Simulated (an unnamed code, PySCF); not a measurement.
What r²SCAN cost for C5H8SeSi

C5H8SeSi (SMILES C=C[Se][SiH2]C#CC) has 15 atoms, and is taken here as neutral and with spin multiplicity 1.

Neighbour distances include: Si–Se 2.31 Å, C–Se 1.90 Å, Si–C 1.84 Å, C–C 1.21 to 1.44 Å. Single points, computed with the unnamed code. Each run used 4 threads of an Arm Neoverse V1.

Method     Basis                     Energy (hartree)  Wall time  Notes
r²SCAN-D4  def2-SVP (160 functions)  −2885.65415       2.8 s      no search from other starts
HF         STO-3G (60 functions)     −2850.77831       0.36 s

No cost ratio is given, since the runs differ in settings.

Neighbour distances include: Si–Se 2.31 Å, C–Se 1.90 Å, Si–C 1.84 Å, C–C 1.21 to 1.44 Å. NMR calculation with field gradients and fields on a grid, run with PySCF 2.14.0 (with in-house routines). Settings: pcSseg-1 (190 functions); density fitting; PBE0. Result: mean C shielding 92.7 ppm, mean H shielding 27.29 ppm, HOMO–LUMO gap 5.75 eV.

The r²SCAN-D4/def2-SVP run was launched with:
    dft run input.yaml --threads 4 --pin off --max-ram 7830MiB --events-out events.jsonl --progress --plain --runs-dir runs

Times are wall-clock times, each measured once on a shared host, where other jobs can slow it. The unnamed code was a development build of December 2026, and later builds may differ in speed. Unless noted, its times include a search for a lower state from other starts. The results hold for the settings shown, and need not be converged.
